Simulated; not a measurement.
# Timings for LiP: PBE and r²SCAN

The system is a crystal of composition LiP. A run at the r²SCAN level (4 atoms, 5×5×5 k mesh) took 6.9 s, on 1 thread of an Arm Neoverse V1. Every run below took under five minutes.

Starting cell: 4 atoms, space group Cc, edges of 3.569, 3.569 and 6.759 Å, angles of 103.5°, 103.5° and 74.9°, 19.87 Å³ per atom. Relaxation of cell and atoms, run with an electronic-structure code. Settings: plane waves to 420 eV with PAW; a 6×6×4 k mesh; no spin polarisation. PBE took 2.8 min on 1 thread of an Intel Xeon Platinum 8259CL (Cascade Lake). Result: relaxed volume 16.43 Å³/atom, no gap.

Another cell: 4 atoms, space group Cmcm, edges of 3.974, 5.137 and 3.547 Å, angles of 90°, 90° and 67.2°, 16.69 Å³ per atom. Single point with forces, stress and fields on a grid, run with an electronic-structure code. Settings: plane waves to 500 eV with PAW; a 5×5×5 k mesh; no spin polarisation. r²SCAN took 6.9 s on 1 thread of an Arm Neoverse V1. Result: no gap, pressure −2.7 GPa, largest force 0.650 eV/Å.

The forces show that the atoms are well away from equilibrium.

The r²SCAN run was launched with `dft run input.yaml --threads 1 --pin off --max-ram 2560MiB --backend cpu --events-out ev --progress --plain --runs-dir out`.

Times are wall-clock times, each measured once on a host shared with other jobs, which makes it rough. The times of the program are those of a development build of December 2026. The results hold for the settings shown, and need not be converged.
